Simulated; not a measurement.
# Si48C47P at 3 levels of theory: results, times and hardware

The system is a supercell of composition Si48C47P with a charge of +1 per cell. A run at the HSE06 level (96 atoms, 1×1×1 shifted k mesh) needed 24 s, on one NVIDIA H100 GPU and 4 threads of an AMD EPYC 7R13 (Zen 3), building on an earlier run.

Cell: 96 atoms, edges of 10.718, 10.718 and 10.129 Å, angles of 90°, 90° and 120°, 10.50 Å³ per atom. Single points with forces, run with an electronic-structure code. Settings: no spin polarisation. Each run used one NVIDIA H100 GPU and 4 threads of an AMD EPYC 7R13 (Zen 3).
- PBE (plane waves to 420 eV with PAW (an earlier set); 2×2×2 shifted mesh; started from an earlier run; also populations and analysis of states): 10 s; gap 2.56 eV, largest force 0.042 eV/Å
- r²SCAN (plane waves to 500 eV with PAW (an earlier set); 1×1×1 shifted mesh): 9.5 s; gap 3.22 eV, largest force 0.132 eV/Å
- HSE06 (plane waves to 420 eV with PAW (an earlier set); 1×1×1 shifted mesh; started from an earlier run; also populations and analysis of states): 24 s; gap 3.79 eV, largest force 0.061 eV/Å

No ratio to PBE is drawn for r²SCAN or HSE06, since the runs differ in settings.

Times are wall-clock times, each measured once on a host shared with other jobs, which makes it rough. Other jobs may have used the GPU too. The times of the program are those of a development build of December 2026. Gaps lie between the cell's highest filled and lowest empty level on the k mesh. The results hold for the settings shown, and need not be converged.
